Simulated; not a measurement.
# What r²SCAN and CCSD(T) cost for AgSiH3O2

AgSiH3O2 (SMILES O[SiH](O)[Ag]) has 7 atoms, and is taken here as neutral and with spin multiplicity 1. A run at the CCSD(T)/def2-TZVP level (157 basis functions) finished in 76 s, on 2 threads of an Arm Neoverse V1. Every run below took under five minutes.

Neighbour distances: Ag–Si 2.40 Å, Si–O 1.67 Å, Si–H 1.50 Å, O–H 0.96 Å. Single points, computed with an electronic-structure code. Settings: core potential. Hardware for each run: 2 threads of an Arm Neoverse V1.
- PBE0 (def2-TZVPD, 190 functions; also forces): 5.7 s; energy −588.62959 hartree, HOMO–LUMO gap 4.50 eV, dipole 2.16 D
- CCSD(T) (def2-TZVP, 157 functions; 7 frozen orbitals): 76 s; energy −587.79475 hartree, correlation energy −1.10530 hartree

No ratio is drawn from the two times, since the runs differ in settings.

Another geometry was used too. Neighbour distances: Ag–Si 2.49 Å, Si–O 1.65 to 1.66 Å, Si–H 1.49 Å, O–H 0.95 to 0.96 Å. Single point, computed with an electronic-structure code. Settings: def2-SVP (92 functions); no search from other starts; core potential. r²SCAN-D4 took 1.9 s on 2 threads of an Arm Neoverse V1. Result: energy −588.52296 hartree.

The CCSD(T)/def2-TZVP run was launched with `dft run input.yaml --threads 2 --pin off --max-ram 4350MiB --events-out events.jsonl --progress --plain --runs-dir runs`.

Each time is the wall time of a single run on a host shared with other jobs, which makes it rough. The program was a development build of December 2026, and later builds may differ in speed. Unless noted, its times include a search for a lower state from other starts. The results hold for the settings shown, and need not be converged.
